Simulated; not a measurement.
# The cost of calculations on C4BO8

C4BO8 has 13 atoms, and is taken here as neutral and with spin multiplicity 2. A run at the PBE0-D4/def2-SVP level (182 basis functions) finished in 8.0 s, on 4 threads of an Arm Neoverse V2.

Neighbour distances: C–O 1.20 to 1.33 Å, B–O 1.47 Å, C–C 1.55 Å. Single points, run with an electronic-structure code. Settings: def2-SVP (182 functions); unrestricted; no search from other starts. Hardware for each run: 4 threads of an Arm Neoverse V2.
- PBE-D4 (started from an earlier run): 4.9 s; energy −777.84561 hartree
- B97M-V (started from an earlier run): 21 s; energy −778.42015 hartree
- PBE0-D4: 8.0 s; energy −777.77908 hartree

No ratio to PBE-D4 is drawn for B97M-V or PBE0-D4, because of different settings or a start from an earlier run.

The PBE0-D4 run was launched with `dft run in.yaml --threads 4 --pin off --events-out ev --progress --plain --max-ram 6963MiB`.

Each time is the wall time of a single run on a shared host, where other jobs can slow it. The times of the program are those of a development build of December 2026. Results belong to these settings; their convergence is not shown here.
